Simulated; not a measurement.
# The cost of calculations on Si2NH5

Si2NH5 has 8 atoms, and is taken here as neutral and with spin multiplicity 1. A run at the CCSD(T)/def2-TZVPP level (185 basis functions) finished in 29 s, on 2 threads of an Arm Neoverse V2.

Neighbour distances: Si–N 1.56 Å, Si–H 1.48 to 1.51 Å. No bond of normal length joins SiNH and SiH4, which come within 2.29 Å. Single points, run with an electronic-structure code. Settings: def2-TZVPP (185 functions). Each run used 2 threads of an Arm Neoverse V2.
- PBE-D4: 1.5 s; energy −636.27068 hartree
- r²SCAN-D4: 3.1 s; energy −636.54410 hartree
- B3LYP-D4: 2.2 s; energy −636.68777 hartree
- PBE0-D4: 2.2 s; energy −636.31241 hartree, HOMO–LUMO gap 5.18 eV
- ωB97M-V: 7.5 s; energy −636.54972 hartree
- CCSD(T) (11 frozen orbitals): 29 s; energy −635.63327 hartree, correlation energy −0.55068 hartree

At the same numerical settings on the same kind of machine, r²SCAN-D4 took about 2.1 times as long as PBE-D4, ωB97M-V about 5.0 times and CCSD(T) about 19 times.

The CCSD(T) run was launched with `dft run in.yaml --threads 2 --pin off --events-out ev --progress --plain --max-ram 4352MiB`.

Each time is the wall time of a single run on a host shared with other jobs, which makes it rough. The program was a development build of December 2026, and later builds may differ in speed. Unless noted, its times include a search for a lower state from other starts. Results belong to these settings; their convergence is not shown here.
